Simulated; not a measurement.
The cost of calculations on Be6Se6

Be6Se6 has 12 atoms, and is taken here as neutral and with spin multiplicity 3, which need not be its ground state. A run at the PBE0-D4/def2-SVP level (246 basis functions) needed 64 s, on 4 threads of an AMD EPYC 9R45 (Zen 5).

Neighbour distances: Be–Se 2.17 to 2.20 Å. Single points, run with an electronic-structure code. Settings: def2-SVP (246 functions); unrestricted; no search from other starts. Each one ran with 4 threads of an AMD EPYC 9R45 (Zen 5).

Method     Energy (hartree)  Wall time  Notes
PBE-D4     −14494.19759      17 s       started from an earlier run
r²SCAN-D4  −14496.43051      40 s       started from an earlier run
PBE0-D4    −14494.67964      64 s

No ratio to PBE-D4 is drawn for r²SCAN-D4 or PBE0-D4, because of different settings or a start from an earlier run.

The PBE0-D4 run was launched with:
    dft run in.yaml --threads 4 --pin off --events-out ev --progress --plain --max-ram 6963MiB

Each time is the wall time of a single run on a shared host, where other jobs can slow it. The program was a development build of December 2026, and later builds may differ in speed. The results hold for the settings shown, and need not be converged.
